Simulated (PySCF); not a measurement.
# How long does PBE0 take for C8H24AlN4?

C8H24AlN4 (SMILES C[N](C)[Al-]([N](C)C)([N](C)C)[N](C)C) has 37 atoms, and is taken here with a charge of −1 and with spin multiplicity 1. An NMR calculation at the PBE0/pcSseg-1 level (348 basis functions) needed 66 s in PySCF, on 2 threads of an AMD EPYC 9R45 (Zen 5). Every run below took under five minutes.

Neighbour distances: Al–N 1.86 to 1.87 Å, C–N 1.42 Å, C–H 1.10 to 1.12 Å. NMR calculations, computed with PySCF 2.14.0 (with in-house routines). Settings: pcSseg-1 (348 functions); density fitting. Each run used 2 threads of an AMD EPYC 9R45 (Zen 5).

| Method | Mean C shielding (ppm) | Mean H shielding (ppm) | HOMO–LUMO gap (eV) | Wall time | Notes |
| --- | --- | --- | --- | --- | --- |
| PBE0 | 140.6 | 28.79 | 5.76 | 66 s | also fields on a grid |
| ωB97X-D | 140.9 | 28.92 | 9.33 | 65 s |  |

No ratio is drawn from the two times, since the runs differ in settings.

Each time is the wall time of a single run on a host shared with other jobs, which makes it rough. The results hold for the settings shown, and need not be converged.
